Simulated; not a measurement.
# InPH2O5: results and run times by method

The system is a periodic cell of composition InPH2O5. A run at the r²SCAN level (18 atoms, 5×4×4 k mesh) finished in 1.9 min, on 1 thread of an Arm Neoverse V1. Every run below took under five minutes.

Cell: 18 atoms, space group P-1, edges of 5.516, 5.568 and 6.651 Å, angles of 97.2°, 94.4° and 107.2°, 10.68 Å³ per atom. Single points with forces, stress, populations and field gradients, run with an electronic-structure code. Settings: a 5×4×4 k mesh; no spin polarisation. Hardware for each run: 1 thread of an Arm Neoverse V1.

| Method | Basis | Gap (eV) | Pressure (GPa) | Largest force (eV/Å) | Wall time | Notes |
| --- | --- | --- | --- | --- | --- | --- |
| PBE | PAW, 420 eV | 3.32 | 0.3 | 0.161 | 52 s |  |
| r²SCAN | PAW, 500 eV | 3.95 | −5.6 | 0.528 | 1.9 min | also fields on a grid |

No cost ratio is given, since the runs differ in settings.

The r²SCAN run was launched with `dft run input.yaml --threads 1 --pin off --max-ram 2560MiB --backend cpu --events-out ev --progress --plain --runs-dir out`.

Times are wall-clock times, each measured once on a shared host, where other jobs can slow it. The times of the program are those of a development build of December 2026. Gaps are read on the k mesh, which can miss the band edges. The results hold for the settings shown, and need not be converged.
